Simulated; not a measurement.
# The cost of calculations on SiNH6O2

SiNH6O2 (SMILES O.[H]N=[O+][SiH3]) has 10 atoms, and is taken here with a charge of +1 and with spin multiplicity 1. A run at the r²SCAN-D4/def2-SVP level (90 basis functions) needed 2.0 s, on 2 threads of an Intel Xeon Platinum 8259CL (Cascade Lake). Every run below took under ten seconds.

Neighbour distances include: Si–O 1.75 Å, N–O 1.26 Å, Si–H 1.45 to 1.46 Å, O–H 0.97 Å. No bond of normal length joins SiNH4O and H2O, which come within 1.87 Å. Single points, run with an electronic-structure code. Hardware for each run: 2 threads of an Intel Xeon Platinum 8259CL (Cascade Lake).

| Method | Basis | Energy (hartree) | HOMO–LUMO gap (eV) | Wall time | Notes |
| --- | --- | --- | --- | --- | --- |
| r²SCAN-D4 | def2-SVP (90 functions) | −497.53143 | 2.95 | 2.0 s | no search from other starts |
| HF | STO-3G (30 functions) | −490.23433 | – | 0.29 s |  |

No ratio is drawn from the two times, since the runs differ in settings.

The r²SCAN-D4/def2-SVP run was launched with `dft run input.yaml --threads 2 --pin off --max-ram 4350MiB --events-out events.jsonl --progress --plain --runs-dir runs`.

Times are wall-clock times, each measured once on a shared host, where other jobs can slow it. The program was a development build of December 2026, and later builds may differ in speed. Unless noted, its times include a search for a lower state from other starts. The results hold for the settings shown, and need not be converged.
